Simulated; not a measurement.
# C4H5S: results and run times by method

C4H5S (SMILES C=CC=C[S-]) has 10 atoms, and is taken here with a charge of −1 and with spin multiplicity 1. A run at the CCSD(T)/def2-SVPD level (147 basis functions) needed 29 s, on 2 threads of an Intel Xeon at 2.7 GHz.

Neighbour distances: C–S 1.71 Å, C–C 1.36 to 1.43 Å, C–H 1.09 to 1.10 Å. Single points, computed with an electronic-structure code. Each run used 2 threads of an Intel Xeon at 2.7 GHz.
- MP2 (def2-TZVPPD, 284 functions; 9 frozen orbitals): 14 s; energy −552.80542 hartree, correlation energy −0.83756 hartree
- CCSD(T) (def2-SVPD, 147 functions; 9 frozen orbitals): 29 s; energy −552.45606 hartree, correlation energy −0.78517 hartree

No ratio is drawn from the two times, since the runs differ in settings.

Another geometry was used too. Neighbour distances: C–S 1.69 Å, C–C 1.34 to 1.42 Å, C–H 1.08 to 1.09 Å. Single point, computed with an electronic-structure code. Settings: def2-SVPD (147 functions); no search from other starts. r²SCAN-D4 took 3.9 s on 2 threads of an Intel Xeon at 2.7 GHz. Result: energy −553.28945 hartree.

The CCSD(T)/def2-SVPD run was launched with `dft run input.yaml --threads 2 --pin off --max-ram 5220MiB --events-out events.jsonl --progress --plain --runs-dir runs`.

Times are wall-clock times, each measured once on a host shared with other jobs, which makes it rough. The times of the program are those of a development build of December 2026. Unless noted, its times include a search for a lower state from other starts. The results hold for the settings shown, and need not be converged.
